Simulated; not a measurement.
# C30H20N6 at 4 levels of theory: results, times and hardware

C30H20N6 (SMILES c1ccc(-c2ccc(-c3ccc(-c4ccc(-c5ccc(-c6cccnc6)nc5)nc4)nc3)nc2)nc1) has 56 atoms, and is taken here as neutral and with spin multiplicity 1. A run at the PBE0-D4/def2-SVP level (604 basis functions) finished in 19 s, on one NVIDIA H100 GPU and 2 threads of an AMD EPYC 7R13 (Zen 3), building on an earlier run. Every run below took under a minute.

Neighbour distances: C–N 1.33 to 1.35 Å, C–C 1.39 to 1.48 Å, C–H 1.10 to 1.11 Å. Single points, run with an electronic-structure code. Settings: no search from other starts; density fitting. Each run used one NVIDIA H100 GPU and 2 threads of an AMD EPYC 7R13 (Zen 3).
- PBE-D4 (def2-SVP, 604 functions; started from an earlier run): 27 s; energy −1480.98217 hartree, HOMO–LUMO gap 2.16 eV
- r²SCAN-D4 (def2-SVP, 604 functions; started from an earlier run): 18 s; energy −1481.87955 hartree, HOMO–LUMO gap 2.50 eV
- HF (cc-pVDZ, 604 functions; also forces): 14 s; energy −1474.51524 hartree, dipole 6.45 D
- PBE0-D4 (def2-SVP, 604 functions; started from an earlier run; also forces): 19 s; energy −1481.05783 hartree, HOMO–LUMO gap 3.75 eV, dipole 7.46 D

No ratio to PBE-D4/def2-SVP is drawn for r²SCAN-D4/def2-SVP or PBE0-D4/def2-SVP, because of different settings or a start from an earlier run.

The PBE0-D4/def2-SVP run was launched with `dft run in.yaml --threads 2 --pin off --events-out ev --progress --plain --max-ram 32768MiB --backend cuda --devices 0, --max-vram 18GiB`.

Times are wall-clock times, each measured once on a host shared with other jobs, which makes it rough. Other jobs may have used the GPU too. The times of the program are those of a development build of December 2026. The results hold for the settings shown, and need not be converged.
